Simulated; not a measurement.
C3H4N at 6 levels of theory: results, times and hardware

C3H4N has 8 atoms, and is taken here with a charge of +1 and with spin multiplicity 1. A run at the CCSD(T)/def2-TZVPP level (180 basis functions) needed 41 s, on 2 threads of an Arm Neoverse V1. Every run below took under a minute.

Neighbour distances: C–N 1.48 Å, C–C 1.30 Å, N–H 1.03 Å, C–H 1.09 Å. Single points, run with an electronic-structure code. Settings: def2-TZVPP (180 functions). Each one ran with 2 threads of an Arm Neoverse V1.

Method     Energy (hartree)  Correlation energy (hartree)  HOMO–LUMO gap (eV)  Wall time  Notes
PBE-D4     −170.85542        –                             –                   2.0 s
r²SCAN-D4  −170.96485        –                             –                   3.7 s
B3LYP-D4   −171.08216        –                             –                   2.4 s
PBE0-D4    −170.86123        –                             4.01                2.4 s
ωB97M-V    −171.00226        –                             –                   7.5 s
CCSD(T)    −170.70969        −0.69740                      –                   41 s       4 frozen orbitals

At the same numerical settings on the same kind of machine, r²SCAN-D4 took about 1.9 times as long as PBE-D4, ωB97M-V about 3.8 times and CCSD(T) about 21 times.

The CCSD(T) run was launched with:
    dft run in.yaml --threads 2 --pin off --events-out ev --progress --plain --max-ram 4352MiB

Each time is the wall time of a single run on a host shared with other jobs, which makes it rough. The times of the program are those of a development build of December 2026. Unless noted, its times include a search for a lower state from other starts. The results hold for the settings shown, and need not be converged.
